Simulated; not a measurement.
# What BLYP and CCSD(T) cost for GeSi2H8O

GeSi2H8O (SMILES [SiH3][SiH2][O][GeH3]) has 12 atoms, and is taken here as neutral and with spin multiplicity 1. A run at the CCSD(T)/def2-TZVPP level (275 basis functions) needed 61 s, on 4 threads of an Intel Xeon 6975P-C (Granite Rapids).

Neighbour distances include: Ge–O 1.78 Å, Si–Si 2.35 Å, Si–O 1.64 Å, Ge–H 1.53 to 1.54 Å. Single points, run with an electronic-structure code. Each one ran with 4 threads of an Intel Xeon 6975P-C (Granite Rapids).

| Method | Basis | Energy (hartree) | Correlation energy (hartree) | HOMO–LUMO gap (eV) | Dipole (D) | Wall time | Notes |
| --- | --- | --- | --- | --- | --- | --- | --- |
| BLYP-D4 | def2-TZVPP (275 functions) | −2736.15692 | – | 5.09 | – | 1.6 s |  |
| revPBE-D4 | def2-TZVPP (275 functions) | −2735.82892 | – | 5.13 | – | 1.6 s |  |
| B97M-V | def2-TZVPP (275 functions) | −2735.56383 | – | 5.55 | – | 4.5 s |  |
| r²SCAN-D4 | def2-TZVPP (275 functions) | −2736.01707 | – | 5.60 | 1.26 | 2.9 s | also forces |
| HSE06-D4 | def2-TZVPP (275 functions) | −2735.51214 | – | 6.33 | – | 3.1 s |  |
| PBE0-D4 | def2-TZVPP (275 functions) | −2735.52974 | – | 7.10 | – | 2.6 s |  |
| r²SCANh-D4 | def2-TZVPP (275 functions) | −2736.00212 | – | 6.33 | – | 3.7 s |  |
| PBE-QIDH | def2-TZVPP (275 functions) | −2735.01838 | – | – | – | 4.3 s | 20 frozen orbitals |
| MP2 | def2-QZVPP (526 functions) | −2733.98061 | −1.05203 | – | – | 19 s | 20 frozen orbitals |
| RPA@PBE | def2-TZVPP (275 functions) | −2734.09063 | −1.30674 | – | – | 3.6 s | 20 frozen orbitals |
| CCSD(T) | def2-TZVPP (275 functions) | −2733.69595 | −0.83223 | – | – | 61 s | 20 frozen orbitals |

At the same numerical settings on the same kind of machine, PBE-QIDH/def2-TZVPP took about 2.7 times as long as BLYP-D4/def2-TZVPP, RPA@PBE/def2-TZVPP about 2.2 times and CCSD(T)/def2-TZVPP about 38 times. No ratio to BLYP-D4/def2-TZVPP is drawn for r²SCAN-D4/def2-TZVPP or MP2/def2-QZVPP, since the runs differ in settings.

The CCSD(T)/def2-TZVPP run was launched with `dft run in.yaml --threads 4 --pin off --events-out ev --progress --plain --max-ram 10444MiB`.

Each time is the wall time of a single run on a shared host, where other jobs can slow it. The program was a development build of December 2026, and later builds may differ in speed. Unless noted, its times include a search for a lower state from other starts. The results hold for the settings shown, and need not be converged.
